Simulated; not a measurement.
# What PBE and PBE0 cost for TiSi2

TiSi2 has 3 atoms, and is taken here with a charge of −1 and with spin multiplicity 2. A run at the PBE0-D4/def2-TZVPD level (134 basis functions) took 41 s, on 4 threads of an Intel Xeon 6975P-C (Granite Rapids). Every run below took under a minute.

Neighbour distances: Ti–Si 2.32 Å, Si–Si 2.27 Å. Single points, run with an electronic-structure code. Settings: def2-TZVPD (134 functions); unrestricted. Each one ran with 4 threads of an Intel Xeon 6975P-C (Granite Rapids).

| Method | Energy (hartree) | Wall time | Notes |
| --- | --- | --- | --- |
| PBE-D4 | −1427.89718 | 4.4 s | no search from other starts; started from an earlier run |
| r²SCAN-D4 | −1428.30632 | 6.5 s | no search from other starts; started from an earlier run |
| PBE0-D4 | −1427.94189 | 41 s |  |

No ratio to PBE-D4 is drawn for r²SCAN-D4 or PBE0-D4, because of different settings or a start from an earlier run. The highest filled level lies above zero in at least one run, where the extra charge is then held only by the finite basis. ⟨S²⟩ of the unrestricted determinant reaches 1.76, against 0.75 for a pure spin state.

The PBE0-D4 run was launched with `dft run in.yaml --threads 4 --pin off --events-out ev --progress --plain --max-ram 3916MiB`.

Each time is the wall time of a single run on a host shared with other jobs, which makes it rough. The times of the program are those of a development build of December 2026. Unless noted, its times include a search for a lower state from other starts. Results belong to these settings; their convergence is not shown here.
